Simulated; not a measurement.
The cost of calculations on C2H7O2V

C2H7O2V has 12 atoms, and is taken here with a charge of +1 and with spin multiplicity 2. A run at the PBE0/aug-cc-pVDZ level (214 basis functions) took 27 s, on 4 threads of an Intel Xeon Platinum 8488C (Sapphire Rapids). Every run below took under a minute.

Neighbour distances: V–O 1.55 to 1.77 Å, V–C 2.01 Å, O–H 0.96 Å, C–H 1.09 Å. Single point with forces, computed with an electronic-structure code. Settings: aug-cc-pVDZ (214 functions); unrestricted. PBE0 took 27 s on 4 threads of an Intel Xeon Platinum 8488C (Sapphire Rapids). Result: energy −1174.13593 hartree.

Another geometry was used too. Neighbour distances: V–O 1.23 to 1.58 Å, V–C 2.12 to 2.42 Å, O–H 1.19 Å, C–H 0.78 to 1.12 Å. No bond of normal length joins C2H5O2V, H and H, which come within 1.34 Å. The geometry need not be a minimum. Single point with forces, computed with an electronic-structure code. Settings: 6-31G (77 functions); unrestricted. LDA took 2.1 s on 4 threads of an Intel Xeon Platinum 8488C (Sapphire Rapids). Result: energy −1169.92560 hartree.

The PBE0/aug-cc-pVDZ run was launched with:
    dft run in.yaml --threads 4 --pin off --events-out ev --progress --plain --max-ram 11315MiB

Times are wall-clock times, each measured once on a host shared with other jobs, which makes it rough. The program was a development build of December 2026, and later builds may differ in speed. Unless noted, its times include a search for a lower state from other starts. The results hold for the settings shown, and need not be converged.
